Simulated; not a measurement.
# MgSnSb2: results and run times by method

The system is a crystal of composition MgSnSb2. A run at the HSE06 level (8 atoms, 4×4×4 k mesh) took 1.9 min, on one NVIDIA H100 GPU and 2 threads of an AMD EPYC 7R13 (Zen 3). Every run below took under ten minutes.

Cell: 8 atoms, space group R3m, edges of 14.429 Å, angles of 18.8°, 34.01 Å³ per atom. Single points with forces, stress and bands on a path, run with an electronic-structure code. Settings: no spin polarisation.
- PBE (plane waves to 420 eV with PAW; 6×6×6 mesh): 39 s on 2 threads of an AMD EPYC 7R13 (Zen 3); no gap, pressure 1.0 GPa, largest force 0.231 eV/Å
- r²SCAN (plane waves to 500 eV with PAW; 6×6×6 mesh): 47 s on 2 threads of an AMD EPYC 7R13 (Zen 3); no gap, pressure 0.0 GPa, largest force 0.002 eV/Å
- HSE06 (plane waves to 420 eV with PAW; 4×4×4 mesh): 1.9 min on one NVIDIA H100 GPU and 2 threads of an AMD EPYC 7R13 (Zen 3); no gap, pressure −0.3 GPa, largest force 0.245 eV/Å

No ratio to PBE is drawn for r²SCAN or HSE06, since the runs differ in hardware or settings.

Starting cell: 4 atoms, space group R3m, edges of 7.995 Å, angles of 34.1°, 35.83 Å³ per atom. Relaxations of cell and atoms, run with an electronic-structure code. Settings: a 6×6×6 k mesh; no spin polarisation. Each run used 2 threads of an Arm Neoverse V1.
- LDA (plane waves to 420 eV with PAW): 46 s; relaxed volume 33.25 Å³/atom, no gap
- r²SCAN (plane waves to 500 eV with PAW): 92 s; relaxed volume 34.84 Å³/atom, no gap

No cost ratio is given, since the runs differ in settings.

Starting cell: 4 atoms, space group R3m, edges of 7.942 Å, angles of 34°, 34.84 Å³ per atom. Relaxation of cell and atoms, run with an electronic-structure code. Settings: plane waves to 420 eV with PAW; a 4×4×4 k mesh; no spin polarisation. HSE06 took 8.3 min on 2 threads of an Arm Neoverse V1. Result: relaxed volume 34.78 Å³/atom, no gap.

The HSE06 (relaxation) run was launched with `dft run input.yaml --threads 2 --pin off --max-ram 2211MiB --backend cpu --events-out ev --progress --plain --runs-dir out`.

Each time is the wall time of a single run on a host shared with other jobs, which makes it rough. Other jobs may have used the GPU too. The program was a development build of December 2026, and later builds may differ in speed. Results belong to these settings; their convergence is not shown here.
